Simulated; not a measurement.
# C4H12AgPS: results and run times by method

C4H12AgPS (SMILES C[S][Ag-][P+](C)(C)C) has 19 atoms, and is taken here as neutral and with spin multiplicity 1. A run at the CCSD(T)/def2-TZVPP level (432 basis functions) finished in 55 s, on one NVIDIA H100 GPU and 4 threads of an AMD EPYC 7R13 (Zen 3). Every run below took under a minute.

Neighbour distances include: Ag–S 2.32 Å, Ag–P 2.35 Å, C–S 1.82 Å, C–P 1.82 Å. Single points, computed with an electronic-structure code. Settings: core potential. Each one ran with one NVIDIA H100 GPU and 4 threads of an AMD EPYC 7R13 (Zen 3).

| Method | Basis | Energy (hartree) | Correlation energy (hartree) | HOMO–LUMO gap (eV) | Dipole (D) | Wall time | Notes |
| --- | --- | --- | --- | --- | --- | --- | --- |
| LDA | def2-TZVPP (432 functions) | −1041.93178 | – | 2.79 | – | 4.2 s |  |
| revPBE-D4 | def2-TZVPP (432 functions) | −1046.26567 | – | 2.89 | – | 4.2 s |  |
| B97M-V | def2-TZVPP (432 functions) | −1046.15147 | – | 3.10 | – | 7.0 s |  |
| r²SCAN-D4 | def2-TZVPP (432 functions) | −1046.24860 | – | 3.27 | 8.50 | 5.5 s | also forces |
| HSE06-D4 | def2-TZVPP (432 functions) | −1045.85905 | – | 3.83 | – | 4.7 s |  |
| PBE0-D4 | def2-TZVPP (432 functions) | −1045.88589 | – | 4.58 | – | 5.5 s |  |
| ωB97X-V | def2-TZVPP (432 functions) | −1046.15654 | – | 8.50 | – | 7.5 s |  |
| PBE-QIDH | def2-TZVPP (432 functions) | −1045.62574 | – | – | – | 3.8 s | 14 frozen orbitals |
| MP2 | def2-QZVPP (816 functions) | −1044.92856 | −1.92021 | – | – | 12 s | 14 frozen orbitals |
| RPA@PBE | def2-TZVPP (432 functions) | −1045.60584 | −2.72126 | – | – | 3.7 s | 14 frozen orbitals |
| CCSD(T) | def2-TZVPP (432 functions) | −1044.84182 | −1.86482 | – | – | 55 s | 14 frozen orbitals |

No ratio to LDA/def2-TZVPP is drawn for the higher levels, because of different settings or a GPU on a shared host.

The CCSD(T)/def2-TZVPP run was launched with `dft run in.yaml --threads 4 --pin off --events-out ev --progress --plain --max-ram 41984MiB --backend cuda --devices 0, --max-vram 37GiB`.

Each time is the wall time of a single run on a host shared with other jobs, which makes it rough. Other jobs may have used the GPU too. The times of the program are those of a development build of December 2026. Unless noted, its times include a search for a lower state from other starts. The results hold for the settings shown, and need not be converged.
